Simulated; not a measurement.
# The cost of calculations on C4H5FSi

C4H5FSi (SMILES C#CC1[SiH2]C1F) has 11 atoms, and is taken here as neutral and with spin multiplicity 1. A run at the r²SCAN-D4/def2-SVP level (113 basis functions) took 1.7 s, on 2 threads of an Intel Xeon at 2.7 GHz. Every run below took under ten seconds.

Neighbour distances include: Si–C 1.90 to 1.91 Å, C–F 1.37 Å, C–C 1.20 to 1.54 Å, Si–H 1.45 Å. Single points, computed with an electronic-structure code. Hardware for each run: 2 threads of an Intel Xeon at 2.7 GHz.
- r²SCAN-D4 (def2-SVP, 113 functions; no search from other starts): 1.7 s; energy −544.18637 hartree
- HF (STO-3G, 39 functions): 0.27 s; energy −536.02147 hartree

No ratio is drawn from the two times, since the runs differ in settings.

The r²SCAN-D4/def2-SVP run was launched with `dft run input.yaml --threads 2 --pin off --max-ram 4350MiB --events-out events.jsonl --progress --plain --runs-dir runs`.

Each time is the wall time of a single run on a shared host, where other jobs can slow it. The program was a development build of December 2026, and later builds may differ in speed. Unless noted, its times include a search for a lower state from other starts. Results belong to these settings; their convergence is not shown here.
